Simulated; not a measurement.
# What r²SCAN and CCSD(T) cost for C4H10OSi

C4H10OSi (SMILES CCC([SiH3])C=O) has 16 atoms, and is taken here as neutral and with spin multiplicity 1. A run at the CCSD(T)/def2-SVP level (138 basis functions) took 28 s, on 2 threads of an Intel Xeon Platinum 8259CL (Cascade Lake). Every run below took under a minute.

Neighbour distances include: Si–C 1.92 Å, C–O 1.22 Å, C–C 1.51 to 1.54 Å, Si–H 1.50 Å. Single points, computed with an electronic-structure code. Hardware for each run: 2 threads of an Intel Xeon Platinum 8259CL (Cascade Lake).

| Method | Basis | Energy (hartree) | Correlation energy (hartree) | Wall time | Notes |
| --- | --- | --- | --- | --- | --- |
| MP2 | def2-TZVPP (337 functions) | −522.21845 | −1.04279 | 16 s | 10 frozen orbitals |
| CCSD(T) | def2-SVP (138 functions) | −521.75786 | −0.94681 | 28 s | 10 frozen orbitals |

No cost ratio is given, since the runs differ in settings.

Another geometry was used too. Neighbour distances include: Si–C 1.93 Å, C–O 1.20 Å, C–C 1.48 to 1.53 Å, Si–H 1.46 Å. Single point, computed with an electronic-structure code. Settings: def2-SVP (138 functions); no search from other starts. r²SCAN-D4 took 2.8 s on 2 threads of an Intel Xeon Platinum 8259CL (Cascade Lake). Result: energy −522.71413 hartree, HOMO–LUMO gap 4.29 eV.

The CCSD(T)/def2-SVP run was launched with `dft run input.yaml --threads 2 --pin off --max-ram 5220MiB --events-out events.jsonl --progress --plain --runs-dir runs`.

Times are wall-clock times, each measured once on a host shared with other jobs, which makes it rough. The times of the program are those of a development build of December 2026. Unless noted, its times include a search for a lower state from other starts. Results belong to these settings; their convergence is not shown here.
